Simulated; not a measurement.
# What PBE0 and CCSD(T) cost for In2H4S2F2

In2H4S2F2 has 10 atoms, and is taken here as neutral and with spin multiplicity 1. A run at the CCSD(T)/def2-SVP level (136 basis functions) finished in 62 s, on 2 threads of an Arm Neoverse V2.

Neighbour distances include: In–In 3.47 Å, In–S 2.44 Å, In–F 2.08 to 2.31 Å, In–H 1.71 Å. No bond of normal length joins In2H2SF2 and H2S, which come within 2.42 Å. Single points, computed with an electronic-structure code. Settings: core potential. Hardware for each run: 2 threads of an Arm Neoverse V2.

| Method | Basis | Energy (hartree) | Correlation energy (hartree) | HOMO–LUMO gap (eV) | Dipole (D) | Wall time | Notes |
| --- | --- | --- | --- | --- | --- | --- | --- |
| PBE0 | def2-SVPD (196 functions) | −1378.06433 | – | 5.90 | 1.45 | 13 s | also forces |
| MP2 | def2-TZVPP (302 functions) | −1376.42949 | −1.45029 | – | – | 20 s | 20 frozen orbitals |
| CCSD(T) | def2-SVP (136 functions) | −1375.34330 | −0.89710 | – | – | 62 s | 20 frozen orbitals |

No ratio to PBE0/def2-SVPD is drawn for MP2/def2-TZVPP or CCSD(T)/def2-SVP, since the runs differ in settings.

The CCSD(T)/def2-SVP run was launched with `dft run input.yaml --threads 2 --pin off --max-ram 6090MiB --events-out events.jsonl --progress --plain --runs-dir runs`.

Times are wall-clock times, each measured once on a host shared with other jobs, which makes it rough. The program was a development build of December 2026, and later builds may differ in speed. Unless noted, its times include a search for a lower state from other starts. Results belong to these settings; their convergence is not shown here.
